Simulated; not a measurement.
# Timings for C2HAlNaO: HF and r²SCAN

C2HAlNaO (SMILES [OH][Al]1[C]2[C][Na]21) has 6 atoms, and is taken here as neutral and with spin multiplicity 2. A run at the r²SCAN-D4/def2-SVP level (80 basis functions) finished in 5.1 s, on 1 thread of an Arm Neoverse V2. Every run below took under ten seconds.

Neighbour distances include: Na–Al 2.78 Å, Al–O 1.66 Å, Al–C 1.95 Å, Na–C 2.28 to 2.33 Å. Single points, computed with an electronic-structure code. Settings: unrestricted. Each run used 1 thread of an Arm Neoverse V2.

| Method | Basis | Energy (hartree) | Wall time | Notes |
| --- | --- | --- | --- | --- |
| r²SCAN-D4 | def2-SVP (80 functions) | −556.30393 | 5.1 s | no search from other starts |
| HF | STO-3G (34 functions) | −547.91111 | 0.34 s |  |

No ratio is drawn from the two times, since the runs differ in settings.

The r²SCAN-D4/def2-SVP run was launched with `dft run input.yaml --threads 1 --pin off --max-ram 2610MiB --events-out events.jsonl --progress --plain --runs-dir runs`.

Each time is the wall time of a single run on a host shared with other jobs, which makes it rough. The times of the program are those of a development build of December 2026. Unless noted, its times include a search for a lower state from other starts. The results hold for the settings shown, and need not be converged.
